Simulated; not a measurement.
# What PBE and PBE0 cost for Au2Cu

Au2Cu has 3 atoms, and is taken here with a charge of +1 and with spin multiplicity 1. A run at the PBE0-D4/def2-TZVP level (125 basis functions) needed 1.6 s, on 4 threads of an Arm Neoverse V2. Every run below took under ten seconds.

Neighbour distances: Au–Au 2.76 Å, Au–Cu 2.47 Å. Single points, run with an electronic-structure code. Settings: def2-TZVP (125 functions); core potential. Each run used 4 threads of an Arm Neoverse V2.

| Method | Energy (hartree) | HOMO–LUMO gap (eV) | Wall time | Notes |
| --- | --- | --- | --- | --- |
| PBE-D4 | −1911.62426 | 1.71 | 1.2 s | no search from other starts; started from an earlier run |
| r²SCAN-D4 | −1911.87957 | 1.97 | 2.7 s | no search from other starts; started from an earlier run |
| PBE0-D4 | −1911.52869 | 4.13 | 1.6 s |  |

No ratio to PBE-D4 is drawn for r²SCAN-D4 or PBE0-D4, because of different settings or a start from an earlier run.

The PBE0-D4 run was launched with `dft run in.yaml --threads 4 --pin off --events-out ev --progress --plain --max-ram 3916MiB`.

Each time is the wall time of a single run on a host shared with other jobs, which makes it rough. The times of the program are those of a development build of December 2026. Unless noted, its times include a search for a lower state from other starts. Results belong to these settings; their convergence is not shown here.
